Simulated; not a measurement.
# W32CS64 at 3 levels of theory: results, times and hardware

The system is a supercell of composition W32CS64. A run at the HSE06 level (97 atoms, 1×1×1 shifted k mesh) needed 28 s, on one NVIDIA H100 GPU and 4 threads of an AMD EPYC 7R13 (Zen 3), building on an earlier run. Every run below took under a minute.

Cell: 97 atoms, edges of 12.508, 12.508 and 12.165 Å, angles of 90°, 90° and 120°, 16.99 Å³ per atom. Single points with forces, run with an electronic-structure code. Settings: no spin polarisation. Each one ran with one NVIDIA H100 GPU and 4 threads of an AMD EPYC 7R13 (Zen 3).
- PBE (plane waves to 420 eV with PAW (an earlier set); 2×2×2 shifted mesh; started from an earlier run; also populations and analysis of states): 15 s; gap 0.79 eV, largest force 0.059 eV/Å
- r²SCAN (plane waves to 500 eV with PAW (an earlier set); 1×1×1 shifted mesh): 3.8 s; gap 0.93 eV, largest force 0.349 eV/Å
- HSE06 (plane waves to 420 eV with PAW (an earlier set); 1×1×1 shifted mesh; started from an earlier run; also populations and analysis of states): 28 s; gap 1.35 eV, largest force 0.539 eV/Å

No ratio to PBE is drawn for r²SCAN or HSE06, since the runs differ in settings.

Times are wall-clock times, each measured once on a host shared with other jobs, which makes it rough. Other jobs may have used the GPU too. The times of the program are those of a development build of December 2026. Gaps lie between the cell's highest filled and lowest empty level on the k mesh. Results belong to these settings; their convergence is not shown here.
